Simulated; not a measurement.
Ta2O6 at 6 levels of theory: results, times and hardware

Ta2O6 has 8 atoms, and is taken here as neutral and with spin multiplicity 3, which need not be its ground state. A run at the MP2/def2-TZVP level (266 basis functions) needed 14 s, on 4 threads of an Arm Neoverse V2, building on an earlier run.

Neighbour distances: Ta–Ta 2.95 Å, Ta–O 1.82 to 1.96 Å. Single points, computed with an electronic-structure code. Settings: def2-TZVP (266 functions); unrestricted; no search from other starts; core potential; started from an earlier run. Each run used 4 threads of an Arm Neoverse V2.

Method     Energy (hartree)  Correlation energy (hartree)  Wall time  Notes
PBE-D4     −565.51414        –                             7.5 s
B97M-V     −565.74112        –                             25 s
r²SCAN-D4  −565.73681        –                             15 s
PBE0-D4    −565.35350        –                             14 s
B2PLYP     −565.34145        –                             22 s       6 frozen orbitals
MP2        −564.42765        −2.01470                      14 s       6 frozen orbitals

No ratio to PBE-D4 is drawn for the higher levels, because of a start from an earlier run. ⟨S²⟩ of the unrestricted determinant reaches 2.61, against 2.00 for a pure spin state.

The MP2 run was launched with:
    dft run in.yaml --threads 4 --pin off --events-out ev --progress --plain --max-ram 4787MiB

Times are wall-clock times, each measured once on a shared host, where other jobs can slow it. The program was a development build of December 2026, and later builds may differ in speed. Results belong to these settings; their convergence is not shown here.
